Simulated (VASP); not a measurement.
# What PBE and r²SCAN cost for Ti2As4Te

The system is a crystal of composition Ti2As4Te. A run at the r²SCAN level (7 atoms, 8×8×4 k mesh) needed 10 min in VASP, with 1 MPI rank on an AMD EPYC (Zen 5).

Cell: 7 atoms, space group P-4m2, edges of 3.666, 3.666 and 10.445 Å, angles of 90°, 20.05 Å³ per atom. Single points with forces and stress, computed with VASP 6.6.1. Settings: an 8×8×4 k mesh; no spin polarisation. Each run used 1 MPI rank on an AMD EPYC (Zen 5).

| Method | Basis | Gap (eV) | Pressure (GPa) | Largest force (eV/Å) | Wall time |
| --- | --- | --- | --- | --- | --- |
| PBE | PAW (As, Te, Ti_sv), 520 eV | none | 0.2 | 0.011 | 3.1 min |
| r²SCAN | PAW (As, Te, Ti_sv), 550 eV | none | −1.1 | 0.111 | 10 min |

No ratio is drawn from the two times, since the runs differ in settings. The time of r²SCAN includes a first step with PBE, which took 2.8 min.

Each step of the r²SCAN run was launched with `mpirun -np 1 vasp_std > vasp.out`.

Each time is the wall time of a single run on a host shared with other jobs, which makes it rough. The results hold for the settings shown, and need not be converged.
